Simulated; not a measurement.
# How long does CCSD(T) take for C5H7BF2?

C5H7BF2 (SMILES CC=CC=CB(F)F) has 15 atoms, and is taken here as neutral and with spin multiplicity 1. A run at the CCSD(T)/def2-SVP level (147 basis functions) needed 22 s, on 4 threads of an Intel Xeon Platinum 8488C (Sapphire Rapids). Every run below took under a minute.

Neighbour distances: B–F 1.33 Å, C–C 1.35 to 1.49 Å, B–C 1.54 Å, C–H 1.10 Å. Single points, run with an electronic-structure code. Each run used 4 threads of an Intel Xeon Platinum 8488C (Sapphire Rapids).
- MP2 (def2-TZVPP, 346 functions; 8 frozen orbitals): 6.9 s; energy −418.65882 hartree, correlation energy −1.39518 hartree
- CCSD(T) (def2-SVP, 147 functions; 8 frozen orbitals): 22 s; energy −417.97921 hartree, correlation energy −1.20555 hartree

No ratio is drawn from the two times, since the runs differ in settings.

Another geometry was used too. Neighbour distances: B–F 1.32 to 1.33 Å, C–C 1.34 to 1.49 Å, B–C 1.54 Å, C–H 1.08 to 1.09 Å. Single point, run with an electronic-structure code. Settings: def2-SVP (147 functions); no search from other starts. r²SCAN-D4 took 1.0 s on 4 threads of an Intel Xeon Platinum 8488C (Sapphire Rapids). Result: energy −418.84728 hartree.

The CCSD(T)/def2-SVP run was launched with `dft run input.yaml --threads 4 --pin off --max-ram 7830MiB --events-out events.jsonl --progress --plain --runs-dir runs`.

Each time is the wall time of a single run on a shared host, where other jobs can slow it. The times of the program are those of a development build of December 2026. Unless noted, its times include a search for a lower state from other starts. The results hold for the settings shown, and need not be converged.
